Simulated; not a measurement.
# What HF and r²SCAN cost for CH7OSSi

CH7OSSi (SMILES C[SH+]O[SiH3]) has 11 atoms, and is taken here with a charge of +1 and with spin multiplicity 1. A run at the r²SCAN-D4/def2-SVP level (99 basis functions) needed 1.8 s, on 2 threads of an Arm Neoverse V1. Every run below took under ten seconds.

Neighbour distances include: S–O 1.56 Å, C–S 1.81 Å, Si–O 1.73 Å, S–H 1.39 Å. Single points, run with an electronic-structure code. Each run used 2 threads of an Arm Neoverse V1.

| Method | Basis | Energy (hartree) | Wall time | Notes |
| --- | --- | --- | --- | --- |
| r²SCAN-D4 | def2-SVP (99 functions) | −804.50553 | 1.8 s | no search from other starts |
| HF | STO-3G (35 functions) | −793.88376 | 0.14 s |  |

No ratio is drawn from the two times, since the runs differ in settings.

The r²SCAN-D4/def2-SVP run was launched with `dft run input.yaml --threads 2 --pin off --max-ram 4350MiB --events-out events.jsonl --progress --plain --runs-dir runs`.

Each time is the wall time of a single run on a shared host, where other jobs can slow it. The times of the program are those of a development build of December 2026. Unless noted, its times include a search for a lower state from other starts. Results belong to these settings; their convergence is not shown here.
